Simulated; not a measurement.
# What PBE and r²SCAN cost for YbI2

The system is a crystal of composition YbI2. A run at the r²SCAN level (6 atoms, 8×8×8 k mesh) finished in 4.4 min, on 1 thread of an Arm Neoverse V1.

Cell: 6 atoms, space group Fd-3m, edges of 7.089 Å, angles of 60°, 41.98 Å³ per atom. Single points with forces, stress, bands on a path, DOS, Bader charges, populations and fields on a grid, computed with an electronic-structure code. Settings: an 8×8×8 k mesh; no spin polarisation. Each one ran with 1 thread of an Arm Neoverse V1.

| Method | Basis | Gap (eV) | Pressure (GPa) | Wall time |
| --- | --- | --- | --- | --- |
| PBE | PAW, 420 eV | none | 0.0 | 2.4 min |
| r²SCAN | PAW, 500 eV | none | 0.2 | 4.4 min |

No ratio is drawn from the two times, since the runs differ in settings.

The r²SCAN run was launched with `dft run input.yaml --threads 1 --pin off --max-ram 2048MiB --backend cpu --events-out ev --progress --plain --runs-dir out`.

Times are wall-clock times, each measured once on a shared host, where other jobs can slow it. The program was a development build of December 2026, and later builds may differ in speed. Results belong to these settings; their convergence is not shown here.
